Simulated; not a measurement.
# CSi2 at 11 levels of theory: results, times and hardware

CSi2 has 3 atoms, and is taken here as neutral and with spin multiplicity 5, which need not be its ground state. A run at the CCSDT(Q)/cc-pVTZ level (98 basis functions) took 63 s, on one NVIDIA H100 GPU and 2 threads of an AMD EPYC 7R13 (Zen 3). Every run below took under ten minutes.

Neighbour distances: Si–Si 2.29 Å, Si–C 1.76 to 1.82 Å. Single points, computed with an electronic-structure code.

| Method | Basis | Energy (hartree) | Correlation energy (hartree) | Dipole (D) | Wall time | Hardware | Notes |
| --- | --- | --- | --- | --- | --- | --- | --- |
| PBE | cc-pVTZ (98 functions) | −616.50071 | – | – | 3.5 s | 1 × NVIDIA H100 + 2 threads, AMD EPYC 7R13 (Zen 3) | unrestricted |
| r²SCAN | cc-pVTZ (98 functions) | −616.76879 | – | 1.19 | 6.5 s | 1 × NVIDIA H100 + 2 threads, AMD EPYC 7R13 (Zen 3) | unrestricted; also forces |
| HF | cc-pVTZ (98 functions) | −615.51546 | – | – | 11 s | 1 thread, AMD EPYC 7R13 (Zen 3) | unrestricted |
| B3LYP | cc-pVTZ (98 functions) | −616.86379 | – | – | 1.9 s | 1 × NVIDIA H100 + 2 threads, AMD EPYC 7R13 (Zen 3) | unrestricted |
| PBE0 | cc-pVTZ (98 functions) | −616.54595 | – | 1.30 | 3.3 s | 1 × NVIDIA H100 + 2 threads, AMD EPYC 7R13 (Zen 3) | unrestricted; also forces |
| r²SCAN0 | cc-pVTZ (98 functions) | −616.75022 | – | – | 7.5 s | 1 × NVIDIA H100 + 2 threads, AMD EPYC 7R13 (Zen 3) | unrestricted |
| B2PLYP | cc-pVTZ (98 functions) | −616.55660 | – | – | 7.0 s | 1 × NVIDIA H100 + 2 threads, AMD EPYC 7R13 (Zen 3) | 11 frozen orbitals; unrestricted |
| MP2 | cc-pVDZ (50 functions) | −615.72533 | −0.26356 | – | 5.5 s | 1 thread, Arm Neoverse V1 | 11 frozen orbitals; restricted open-shell |
| RPA@PBE | cc-pVTZ (98 functions) | −616.02041 | −0.55395 | – | 20 s | 1 × NVIDIA H100 + 2 threads, AMD EPYC 7R13 (Zen 3) | 11 frozen orbitals; unrestricted |
| CCSD(T) | def2-TZVPP (115 functions) | −615.84854 | −0.34995 | – | 28 s | 1 × NVIDIA H100 + 2 threads, AMD EPYC 7R13 (Zen 3) | 11 frozen orbitals; unrestricted |
| CCSD(T) | def2-QZVPP (197 functions) | −615.88504 | −0.36812 | – | 7.7 min | 4 threads, Arm Neoverse V1 | 11 frozen orbitals; unrestricted |
| CCSDT(Q) | cc-pVTZ (98 functions) | −615.85998 | −0.36541 | – | 63 s | 1 × NVIDIA H100 + 2 threads, AMD EPYC 7R13 (Zen 3) | 11 frozen orbitals; restricted open-shell |

No ratio to PBE/cc-pVTZ is drawn for the higher levels, because of different hardware or settings or searches for a lower state. Some correlated runs don't start from the lowest Hartree–Fock determinant. ⟨S²⟩ of the unrestricted determinant reaches 6.32, against 6.00 for a pure spin state. The T1 diagnostic reaches 0.075, so coupled cluster is less dependable here than usual.

The CCSDT(Q)/cc-pVTZ run was launched with `dft run in.yaml --threads 2 --pin off --events-out ev --progress --plain --max-ram 16896MiB --backend cuda --devices 0, --max-vram 18GiB`.

Each time is the wall time of a single run on a shared host, where other jobs can slow it. Other jobs may have used the GPU too. The times of the program are those of a development build of December 2026. Unless noted, its times include a search for a lower state from other starts. Results belong to these settings; their convergence is not shown here.
